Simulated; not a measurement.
# The cost of calculations on B4P4

B4P4 has 8 atoms, and is taken here as neutral and with spin multiplicity 1. A run at the CCSD(T)/def2-SVP level (128 basis functions) needed 3.6 s, on 4 threads of an AMD EPYC 9R45 (Zen 5), building on an earlier run.

Neighbour distances: P–P 2.15 Å, B–P 1.79 to 2.13 Å, B–B 1.61 to 1.90 Å. Single points, computed with an electronic-structure code. Settings: no search from other starts; started from an earlier run. Hardware for each run: 4 threads of an AMD EPYC 9R45 (Zen 5).
- PBE-D4 (def2-TZVP, 272 functions; also forces): 1.6 s; energy −1464.11882 hartree, HOMO–LUMO gap 1.17 eV, dipole 2.37 D
- r²SCAN-D4 (def2-TZVP, 272 functions): 2.5 s; energy −1464.70895 hartree, HOMO–LUMO gap 1.29 eV
- PBE0-D4 (def2-TZVP, 272 functions): 3.2 s; energy −1464.22540 hartree, HOMO–LUMO gap 2.43 eV
- r²SCANh-D4 (def2-TZVP, 272 functions): 3.1 s; energy −1464.69228 hartree, HOMO–LUMO gap 1.78 eV
- PBE-QIDH (def2-TZVP, 272 functions; 24 frozen orbitals): 3.9 s; energy −1463.83048 hartree
- CCSD(T) (def2-SVP, 128 functions; 24 frozen orbitals): 3.6 s; energy −1461.98416 hartree, correlation energy −0.90015 hartree

No ratio to PBE-D4/def2-TZVP is drawn for the higher levels, since the runs differ in settings.

The CCSD(T)/def2-SVP run was launched with `dft run in.yaml --threads 4 --pin off --events-out ev --progress --plain --max-ram 4787MiB`.

Times are wall-clock times, each measured once on a shared host, where other jobs can slow it. The times of the program are those of a development build of December 2026. Results belong to these settings; their convergence is not shown here.
